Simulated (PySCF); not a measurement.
# CH6Cl2GeSi at 4 levels of theory: results, times and hardware

CH6Cl2GeSi (SMILES ClC(Cl)[SiH2][GeH3]) has 11 atoms, and is taken here as neutral and with spin multiplicity 1. An NMR calculation at the B3LYP/pcSseg-1 level (160 basis functions) finished in 31 s in PySCF, on 1 thread of an Arm Neoverse N1.

Neighbour distances include: Ge–Si 2.38 Å, C–Cl 1.78 Å, Si–C 1.91 Å, Ge–H 1.54 Å. NMR calculations, run with PySCF 2.14.0 (with in-house routines). Settings: pcSseg-1 (160 functions); density fitting.

| Method | Mean C shielding (ppm) | Mean H shielding (ppm) | HOMO–LUMO gap (eV) | Wall time | Hardware |
| --- | --- | --- | --- | --- | --- |
| BP86 | 101.5 | 26.85 | 5.39 | 36 s | 1 thread, Arm Neoverse N1 |
| PBE | 102.5 | 26.80 | 5.38 | 37 s | 1 thread, Arm Neoverse N1 |
| B3LYP | 104.4 | 27.16 | 7.23 | 31 s | 1 thread, Arm Neoverse N1 |
| PBE0 | 113.2 | 27.00 | 7.68 | 19 s | 1 thread, Arm Neoverse V2 |

At the same numerical settings on the same kind of machine, B3LYP took about 0.83 times as long as PBE. A ratio under one can come from fewer iterations or a quieter host. No ratio to PBE is drawn for PBE0, since the runs differ in hardware.

Each time is the wall time of a single run on a shared host, where other jobs can slow it. Results belong to these settings; their convergence is not shown here.
